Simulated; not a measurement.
# Timings for C3H3Mg: HF and r²SCAN

C3H3Mg has 7 atoms, and is taken here with a charge of −1 and with spin multiplicity 1. A run at the r²SCAN-D4/def2-SVPD level (105 basis functions) needed 3.0 s, on 2 threads of an Intel Xeon at 2.5 GHz (Skylake/Cascade Lake). Every run below took under ten seconds.

Neighbour distances: Mg–C 2.12 Å, C–C 1.37 to 1.47 Å, Mg–H 1.74 Å, C–H 1.08 Å. Single points, run with an electronic-structure code. Each one ran with 2 threads of an Intel Xeon at 2.5 GHz (Skylake/Cascade Lake).
- r²SCAN-D4 (def2-SVPD, 105 functions; no search from other starts): 3.0 s; energy −315.80900 hartree, HOMO–LUMO gap 3.77 eV
- HF (STO-3G, 27 functions): 0.35 s; energy −310.71631 hartree

No ratio is drawn from the two times, since the runs differ in settings.

The r²SCAN-D4/def2-SVPD run was launched with `dft run input.yaml --threads 2 --pin off --max-ram 4350MiB --events-out events.jsonl --progress --plain --runs-dir runs`.

Each time is the wall time of a single run on a host shared with other jobs, which makes it rough. The program was a development build of December 2026, and later builds may differ in speed. Unless noted, its times include a search for a lower state from other starts. Results belong to these settings; their convergence is not shown here.
